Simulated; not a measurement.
CH6ClOSbSi at 11 levels of theory: results, times and hardware

CH6ClOSbSi (SMILES C[O][Sb]([SiH3])[Cl]) has 11 atoms, and is taken here as neutral and with spin multiplicity 1. A run at the CCSD(T)/def2-TZVPP level (280 basis functions) took 3.7 min, on 4 threads of an Intel Xeon Platinum 8488C (Sapphire Rapids). Every run below took under five minutes.

Neighbour distances include: Sb–Cl 2.37 Å, Si–Sb 2.59 Å, Sb–O 1.96 Å, C–O 1.41 Å. Single points, computed with an electronic-structure code. Settings: core potential. Each run used 4 threads of an Intel Xeon Platinum 8488C (Sapphire Rapids).

Method     Basis                       Energy (hartree)  Correlation energy (hartree)  HOMO–LUMO gap (eV)  Dipole (D)  Wall time  Notes
LDA        def2-TZVPP (280 functions)  −1103.04959       –                             3.60                –           2.3 s
BLYP-D4    def2-TZVPP (280 functions)  −1106.93144       –                             3.66                –           1.9 s
B97M-V     def2-TZVPP (280 functions)  −1106.78458       –                             4.14                –           7.0 s
r²SCAN-D4  def2-TZVPP (280 functions)  −1106.97761       –                             4.08                2.12        3.8 s      also forces
HSE06-D4   def2-TZVPP (280 functions)  −1106.58675       –                             4.75                –           3.6 s
PBE0-D4    def2-TZVPP (280 functions)  −1106.60930       –                             5.51                –           3.2 s
ωB97X-V    def2-TZVPP (280 functions)  −1106.82944       –                             9.63                –           7.0 s
B2PLYP     def2-TZVPP (280 functions)  −1106.45039       –                             –                   –           6.0 s      16 frozen orbitals
MP2        def2-QZVPP (516 functions)  −1105.43577       −1.37699                      –                   –           22 s       16 frozen orbitals
RPA@PBE    def2-TZVPP (280 functions)  −1105.65912       −1.70876                      –                   –           5.5 s      16 frozen orbitals
CCSD(T)    def2-TZVPP (280 functions)  −1105.18604       −1.15830                      –                   –           3.7 min    16 frozen orbitals

On like hardware and at like settings, B2PLYP/def2-TZVPP took about 2.6 times as long as LDA/def2-TZVPP, RPA@PBE/def2-TZVPP about 2.4 times and CCSD(T)/def2-TZVPP about 97 times. No ratio to LDA/def2-TZVPP is drawn for r²SCAN-D4/def2-TZVPP or MP2/def2-QZVPP, since the runs differ in settings.

The CCSD(T)/def2-TZVPP run was launched with:
    dft run in.yaml --threads 4 --pin off --events-out ev --progress --plain --max-ram 11315MiB

Times are wall-clock times, each measured once on a shared host, where other jobs can slow it. The program was a development build of December 2026, and later builds may differ in speed. Unless noted, its times include a search for a lower state from other starts. The results hold for the settings shown, and need not be converged.
